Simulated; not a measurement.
# C2H2Li: results and run times by method

C2H2Li has 5 atoms, and is taken here with a charge of +1 and with spin multiplicity 1. A run at the CCSD(T)/def2-TZVPP level (109 basis functions) finished in 2.5 s, on 2 threads of an Arm Neoverse V1. Every run below took under a minute.

Neighbour distances: C–C 1.27 Å, Li–C 2.07 Å, C–H 1.09 Å. Single points, run with an electronic-structure code. Settings: def2-TZVPP (109 functions). Each run used 2 threads of an Arm Neoverse V1.

| Method | Energy (hartree) | Correlation energy (hartree) | HOMO–LUMO gap (eV) | Wall time | Notes |
| --- | --- | --- | --- | --- | --- |
| PBE-D4 | −84.50050 | – | – | 0.75 s |  |
| r²SCAN-D4 | −84.57670 | – | – | 1.4 s |  |
| B3LYP-D4 | −84.64667 | – | – | 0.80 s |  |
| PBE0-D4 | −84.51162 | – | 5.65 | 0.75 s |  |
| ωB97M-V | −84.59380 | – | – | 2.9 s |  |
| CCSD(T) | −84.44560 | −0.35508 | – | 2.5 s | 2 frozen orbitals |

At the same numerical settings on the same kind of machine, ωB97M-V took about 2.2 times as long as r²SCAN-D4, and CCSD(T) about 1.9 times. No ratio to r²SCAN-D4 is drawn for B3LYP-D4 or PBE0-D4, because of a very short run.

Neighbour distances at the start: C–C 1.26 Å, Li–C 2.04 Å, C–H 1.09 Å. Geometry optimisations, computed with an electronic-structure code.

| Method | Basis | Energy (hartree) | Wall time | Hardware |
| --- | --- | --- | --- | --- |
| r²SCAN-D4 | def2-SVP (47 functions) | −84.48207 | 16 s | 1 thread, Intel Xeon Platinum 8259CL (Cascade Lake) |
| PBE0-D4 | def2-TZVP (88 functions) | −84.51083 | 2.4 s | 2 threads, AMD EPYC 9R45 (Zen 5) |

No cost ratio is given, since the runs differ in hardware and settings.

The CCSD(T)/def2-TZVPP run was launched with `dft run in.yaml --threads 2 --pin off --events-out ev --progress --plain --max-ram 4352MiB`.

Each time is the wall time of a single run on a host shared with other jobs, which makes it rough. The times of the program are those of a development build of December 2026. Unless noted, its times include a search for a lower state from other starts. The results hold for the settings shown, and need not be converged.
